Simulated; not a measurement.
# What r²SCAN and MP2 cost for CHAlF2O

CHAlF2O has 6 atoms, and is taken here as neutral and with spin multiplicity 1. A run at the MP2/def2-TZVPP level (180 basis functions) finished in 13 s, on 1 thread of an AMD EPYC (Zen 3). Every run below took under a minute.

Neighbour distances: Al–F 1.67 Å, Al–C 2.25 Å, C–O 1.12 Å, Al–H 1.57 Å. Single points, run with an electronic-structure code. Each one ran with 1 thread of an AMD EPYC (Zen 3).

| Method | Basis | Energy (hartree) | Correlation energy (hartree) | HOMO–LUMO gap (eV) | Dipole (D) | Wall time | Notes |
| --- | --- | --- | --- | --- | --- | --- | --- |
| PBE0 | def2-TZVPD (209 functions) | −555.90354 | – | 6.73 | 3.09 | 24 s | also forces |
| MP2 | def2-TZVPP (180 functions) | −555.36787 | −0.94209 | – | – | 13 s | 9 frozen orbitals |
| CCSD(T) | def2-SVP (79 functions) | −554.70348 | −0.76211 | – | – | 14 s | 9 frozen orbitals |

No ratio to PBE0/def2-TZVPD is drawn for MP2/def2-TZVPP or CCSD(T)/def2-SVP, since the runs differ in settings.

Another geometry was used too. Neighbour distances: Al–F 1.64 to 1.65 Å, Al–C 2.13 Å, C–O 1.12 Å, Al–H 1.51 Å. Single point, computed with an electronic-structure code. Settings: def2-SVP (79 functions); no search from other starts. r²SCAN-D4 took 4.8 s on 1 thread of an AMD EPYC (Zen 3). Result: energy −555.68000 hartree.

The MP2/def2-TZVPP run was launched with `dft run input.yaml --threads 1 --pin off --max-ram 2610MiB --events-out events.jsonl --progress --plain --runs-dir runs`.

Each time is the wall time of a single run on a host shared with other jobs, which makes it rough. The program was a development build of December 2026, and later builds may differ in speed. Unless noted, its times include a search for a lower state from other starts. The results hold for the settings shown, and need not be converged.
